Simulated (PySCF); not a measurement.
# C3H3 at 3 levels of theory: results, times and hardware

C3H3 has 6 atoms, and is taken here with a charge of +1 and with spin multiplicity 3, which need not be its ground state. A run at the B3LYP-D3(BJ)/ma-def2-TZVP level (123 basis functions) needed 3.1 s in PySCF, on 1 thread of an Intel Xeon at 2.6 GHz. Every run below took under ten seconds.

Neighbour distances: C–C 1.35 to 1.51 Å, C–H 1.10 to 1.12 Å. Single points, computed with PySCF 2.14.0 (with in-house routines). Settings: ma-def2-TZVP (123 functions); unrestricted; density fitting. Each one ran with 1 thread of an Intel Xeon at 2.6 GHz.

| Method | Energy (hartree) | Wall time | Notes |
| --- | --- | --- | --- |
| B3LYP-D3(BJ) | −115.62344 | 3.1 s |  |
| PBE0-D3(BJ) | −115.47549 | 5.1 s | also fields on a grid |
| TPSSh-D3(BJ) | −115.63762 | 8.5 s |  |

No ratio to B3LYP-D3(BJ) is drawn for PBE0-D3(BJ) or TPSSh-D3(BJ), since the runs differ in settings.

Each time is the wall time of a single run on a shared host, where other jobs can slow it. Results belong to these settings; their convergence is not shown here.
